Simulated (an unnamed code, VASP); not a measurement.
# What r²SCAN cost for ZrHgS3

The system is a crystal of composition ZrHgS3. A relaxation of cell and atoms at the r²SCAN+rVV10 level (10 atoms, 6×6×6 k mesh) needed 81 s in the unnamed code, on 4 threads of an Arm Neoverse V1.

Starting cell: 10 atoms, space group P6_3/mmc, edges of 6.974, 6.974 and 4.770 Å, angles of 90°, 90° and 120°, 20.09 Å³ per atom. Relaxation of cell and atoms, computed with the unnamed code. Settings: plane waves to 500 eV with PAW; a 6×6×6 k mesh; no spin polarisation. r²SCAN+rVV10 took 81 s on 4 threads of an Arm Neoverse V1. Result: relaxed volume 20.75 Å³/atom, no gap.

The cell is the same as at the start above. Single point with forces, stress and fields on a grid, run with VASP 6.6.1. Settings: plane waves to 500 eV with PAW (Hg, S, Zr_sv); a 6×6×6 k mesh; no spin polarisation; PBEsol. Result: no gap, pressure 0.7 GPa, largest force 0.046 eV/Å.

The r²SCAN+rVV10 run was launched with `dft run input.yaml --threads 4 --pin off --max-ram 4608MiB --backend cpu --events-out ev --progress --plain --runs-dir out`.

Each time is the wall time of a single run on a shared host, where other jobs can slow it. The unnamed code was a development build of December 2026, and later builds may differ in speed. Results belong to these settings; their convergence is not shown here.
